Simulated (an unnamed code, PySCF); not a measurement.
The cost of calculations on Si2N2H6

Si2N2H6 has 10 atoms, and is taken here as neutral and with spin multiplicity 1. A run at the CCSD(T)/def2-TZVPP level (230 basis functions) took 1.7 min in the unnamed code, on 2 threads of an Arm Neoverse V2, building on an earlier run.

Neighbour distances: Si–Si 2.56 Å, Si–N 1.76 Å, Si–H 1.51 Å, N–H 1.02 Å. Single points, computed with the unnamed code. Settings: no search from other starts; started from an earlier run. Each run used 2 threads of an Arm Neoverse V2.

Method      Basis                       Energy (hartree)  Correlation energy (hartree)  HOMO–LUMO gap (eV)  Wall time  Notes
PBE-D4      def2-TZVP (172 functions)   −691.81267        –                             4.74                2.1 s
B97M-V      def2-TZVP (172 functions)   −692.07941        –                             5.34                9.5 s
r²SCAN-D4   def2-TZVP (172 functions)   −692.13442        –                             5.42                4.4 s
HF          def2-TZVP (172 functions)   −690.41656        –                             13.10               1.2 s
HSE06-D4    def2-TZVP (172 functions)   −691.85961        –                             6.13                2.9 s
r²SCANh-D4  def2-TZVP (172 functions)   −692.12585        –                             6.19                5.5 s
ωB97M-V     def2-TZVP (172 functions)   −692.16042        –                             10.80               9.5 s
PBE-QIDH    def2-TZVP (172 functions)   −691.68443        –                             –                   4.8 s      12 frozen orbitals
MP2         def2-TZVP (172 functions)   −691.05631        −0.63974                      –                   1.9 s      12 frozen orbitals
RPA@PBE     def2-TZVP (172 functions)   −691.44137        −1.07943                      –                   4.8 s      12 frozen orbitals
CCSD(T)     def2-TZVPP (230 functions)  −691.14513        −0.72579                      –                   1.7 min    12 frozen orbitals

No ratio to PBE-D4/def2-TZVP is drawn for the higher levels, because of different settings or a start from an earlier run.

Another geometry was used too. Neighbour distances: Si–Si 2.61 Å, Si–N 1.74 Å, Si–H 1.46 Å, N–H 1.00 Å. Single points with forces, run with PySCF 2.14.0. Hardware for each run: 1 thread of an Intel Xeon at 2.7 GHz.

Method  Basis                     Energy (hartree)  Correlation energy (hartree)  HOMO–LUMO gap (eV)  Dipole (D)  Notes
PBE     6-31G (56 functions)      −691.54787        –                             3.90                0.02
TPSS    6-311G** (124 functions)  −692.27592        –                             4.44                0.01
HF      def2-SVP (94 functions)   −690.06673        –                             13.66               0.01
PBE0    def2-SVP (94 functions)   −691.52112        –                             6.71                0.01
MP2     def2-SVP (94 functions)   −690.58856        −0.52183                      –                   –           12 frozen orbitals

The CCSD(T)/def2-TZVPP run was launched with:
    dft run in.yaml --threads 2 --pin off --events-out ev --progress --plain --max-ram 4352MiB

Times are wall-clock times, each measured once on a host shared with other jobs, which makes it rough. The unnamed code was a development build of December 2026, and later builds may differ in speed. Results belong to these settings; their convergence is not shown here.
